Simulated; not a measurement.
# Timings for FeBiTe3: PBE and r²SCAN

The system is a crystal of composition FeBiTe3. A run at the r²SCAN level (5 atoms, 8×8×6 k mesh) finished in 2.9 min, on 1 thread of an Intel Xeon 6975P-C (Granite Rapids). Every run below took under five minutes.

Cell: 5 atoms, space group P4mm, edges of 4.818, 4.818 and 6.722 Å, angles of 90°, 31.21 Å³ per atom. Single points with forces, stress and populations, run with an electronic-structure code. Settings: spin-polarised.
- PBE (plane waves to 420 eV with PAW; 4×4×4 mesh): 5.0 s on 4 threads of an Intel Xeon 6975P-C (Granite Rapids); no gap, pressure 0.3 GPa, largest force 0.083 eV/Å, net moment 2.80 μB
- r²SCAN (plane waves to 500 eV with PAW; 8×8×6 mesh): 2.9 min on 1 thread of an Intel Xeon 6975P-C (Granite Rapids); no gap, pressure 1.1 GPa, largest force 0.316 eV/Å, net moment 3.24 μB

No cost ratio is given, since the runs differ in hardware and settings.

The r²SCAN run was launched with `dft run input.yaml --threads 1 --pin off --max-ram 2560MiB --backend cpu --events-out ev --progress --plain --runs-dir out`.

Each time is the wall time of a single run on a host shared with other jobs, which makes it rough. The program was a development build of December 2026, and later builds may differ in speed. With spin, its times can include a search for a lower state. Some runs may not have reached the lowest state. The results hold for the settings shown, and need not be converged.
